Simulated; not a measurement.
The cost of calculations on Au2H2

Au2H2 has 4 atoms, and is taken here with a charge of +1 and with spin multiplicity 2. A run at the CCSD(T)/def2-TZVPP level (140 basis functions) took 66 s, on 4 threads of an Arm Neoverse V1, building on an earlier run. Every run below took under five minutes.

Neighbour distances: Au–Au 2.70 Å, Au–H 1.59 to 1.77 Å. Single points, computed with an electronic-structure code. Settings: unrestricted; core potential. Hardware for each run: 4 threads of an Arm Neoverse V1.

Method     Basis                       Energy (hartree)  Correlation energy (hartree)  Wall time  Notes
PBE-D4     def2-TZVP (92 functions)    −272.42163        –                             1.4 s      no search from other starts; started from an earlier run
r²SCAN-D4  def2-TZVP (92 functions)    −272.45421        –                             2.9 s      no search from other starts; started from an earlier run
PBE0-D4    def2-TZVP (92 functions)    −272.32493        –                             1.5 s
CCSD(T)    def2-TZVPP (140 functions)  −271.64004        −1.20043                      66 s       no frozen orbitals; no search from other starts; started from an earlier run

No ratio to PBE-D4/def2-TZVP is drawn for r²SCAN-D4/def2-TZVP, PBE0-D4/def2-TZVP or CCSD(T)/def2-TZVPP, because of different settings or a start from an earlier run.

The CCSD(T)/def2-TZVPP run was launched with:
    dft run in.yaml --threads 4 --pin off --events-out ev --progress --plain --max-ram 3916MiB

Each time is the wall time of a single run on a shared host, where other jobs can slow it. The times of the program are those of a development build of December 2026. Unless noted, its times include a search for a lower state from other starts. Results belong to these settings; their convergence is not shown here.
